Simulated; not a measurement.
# How long does r²SCAN take for C2H9AlN?

C2H9AlN (SMILES C[NH2+][CH2][AlH2]) has 13 atoms, and is taken here with a charge of +1 and with spin multiplicity 1. A run at the r²SCAN-D4/def2-SVP level (105 basis functions) finished in 2.1 s, on 2 threads of an Intel Xeon at 2.7 GHz. Every run below took under ten seconds.

Neighbour distances include: Al–C 2.06 Å, C–N 1.47 to 1.50 Å, Al–H 1.53 to 1.55 Å, N–H 1.03 to 1.04 Å. Single points, computed with an electronic-structure code. Hardware for each run: 2 threads of an Intel Xeon at 2.7 GHz.
- r²SCAN-D4 (def2-SVP, 105 functions; no search from other starts): 2.1 s; energy −378.24412 hartree
- HF (STO-3G, 33 functions): 0.28 s; energy −372.65235 hartree

No ratio is drawn from the two times, since the runs differ in settings.

The r²SCAN-D4/def2-SVP run was launched with `dft run input.yaml --threads 2 --pin off --max-ram 4350MiB --events-out events.jsonl --progress --plain --runs-dir runs`.

Times are wall-clock times, each measured once on a shared host, where other jobs can slow it. The times of the program are those of a development build of December 2026. Unless noted, its times include a search for a lower state from other starts. The results hold for the settings shown, and need not be converged.
